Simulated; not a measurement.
# Timings for C3H5FGeN2: r²SCAN, CCSD(T) and more

C3H5FGeN2 (SMILES Fc1[nH]nc[c]1[GeH3]) has 12 atoms, and is taken here as neutral and with spin multiplicity 1. A run at the CCSD(T)/def2-SVP level (141 basis functions) finished in 1.7 min, on 2 threads of an Intel Xeon at 2.5 GHz (Skylake/Cascade Lake). Every run below took under five minutes.

Neighbour distances include: Ge–C 1.93 Å, C–F 1.32 Å, N–N 1.34 Å, C–N 1.32 to 1.35 Å. Single points, computed with an electronic-structure code. Each one ran with 2 threads of an Intel Xeon at 2.5 GHz (Skylake/Cascade Lake).

| Method | Basis | Energy (hartree) | Correlation energy (hartree) | Wall time | Notes |
| --- | --- | --- | --- | --- | --- |
| MP2 | def2-TZVPP (304 functions) | −2401.67845 | −1.37924 | 39 s | 15 frozen orbitals |
| CCSD(T) | def2-SVP (141 functions) | −2400.85456 | −1.19802 | 1.7 min | 15 frozen orbitals |

No ratio is drawn from the two times, since the runs differ in settings.

Another geometry was used too. Neighbour distances include: Ge–C 1.93 Å, C–F 1.33 Å, N–N 1.34 Å, C–N 1.31 to 1.34 Å. Single point, run with an electronic-structure code. Settings: def2-SVP (141 functions); no search from other starts. r²SCAN-D4 took 10 s on 2 threads of an Intel Xeon at 2.5 GHz (Skylake/Cascade Lake). Result: energy −2402.95964 hartree, HOMO–LUMO gap 5.95 eV.

The CCSD(T)/def2-SVP run was launched with `dft run input.yaml --threads 2 --pin off --max-ram 5220MiB --events-out events.jsonl --progress --plain --runs-dir runs`.

Times are wall-clock times, each measured once on a host shared with other jobs, which makes it rough. The times of the program are those of a development build of December 2026. Unless noted, its times include a search for a lower state from other starts. Results belong to these settings; their convergence is not shown here.
